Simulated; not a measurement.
# CH5AlBF at 2 levels of theory: results, times and hardware

CH5AlBF has 9 atoms, and is taken here as neutral and with spin multiplicity 3, which need not be its ground state. A run at the ωB97X-V/def2-SVP level (85 basis functions) needed 22 s, on 2 threads of an AMD EPYC 7B13 (Zen 3). Every run below took under a minute.

Neighbour distances include: Al–F 2.14 Å, Al–B 2.13 Å, C–F 1.48 Å, B–C 1.55 Å. Single point with forces, computed with an electronic-structure code. Settings: def2-SVP (85 functions); unrestricted; no search from other starts. ωB97X-V took 22 s on 2 threads of an AMD EPYC 7B13 (Zen 3). Result: energy −407.78731 hartree, dipole 0.98 D.

Another geometry was used too. Neighbour distances include: Al–F 1.95 Å, Al–C 2.41 Å, Al–B 2.02 Å, C–F 1.39 Å. No bond of normal length joins CH4AlBF and H, which come within 1.34 Å. The geometry need not be a minimum. Single point with forces, computed with an electronic-structure code. Settings: pcseg-2 (194 functions); unrestricted. B97M-V took 14 s on 2 threads of an AMD EPYC 7B13 (Zen 3). Result: energy −408.04075 hartree, dipole 1.53 D.

The ωB97X-V/def2-SVP run was launched with `dft run in.yaml --threads 2 --pin off --events-out ev --progress --plain --max-ram 4352MiB`.

Each time is the wall time of a single run on a host shared with other jobs, which makes it rough. The program was a development build of December 2026, and later builds may differ in speed. Unless noted, its times include a search for a lower state from other starts. The results hold for the settings shown, and need not be converged.
